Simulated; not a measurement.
# NaHBr: results and run times by method

NaHBr has 3 atoms, and is taken here as neutral and with spin multiplicity 2. A run at the MP2/def2-TZVPD level needed 12 s, on 1 thread of an Arm Neoverse V2.

No bond of normal length joins Na, H and Br, which come within 2.18 Å. Single point with forces, run with an electronic-structure code. Settings: def2-TZVPD; unrestricted. CAM-B3LYP-D4 took 13 s on 1 thread of an Arm Neoverse N1. Result: energy −2737.11778 hartree, dipole 12.08 D.

Another geometry was used too. No bond of normal length joins Br, H and Na, which come within 2.47 Å. Single point with forces, run with an electronic-structure code. Settings: def2-TZVPD; unrestricted. MP2 took 12 s on 1 thread of an Arm Neoverse V2. Result: energy −2735.23417 hartree, correlation energy −0.45008 hartree.

The MP2 run was launched with `dft run input.yaml --threads 1 --pin off --max-ram 2560MiB --backend cpu --events-out ev --progress --plain --runs-dir out`.

Times are wall-clock times, each measured once on a shared host, where other jobs can slow it. The times of the program are those of a development build of December 2026. Unless noted, its times include a search for a lower state from other starts. Results belong to these settings; their convergence is not shown here.
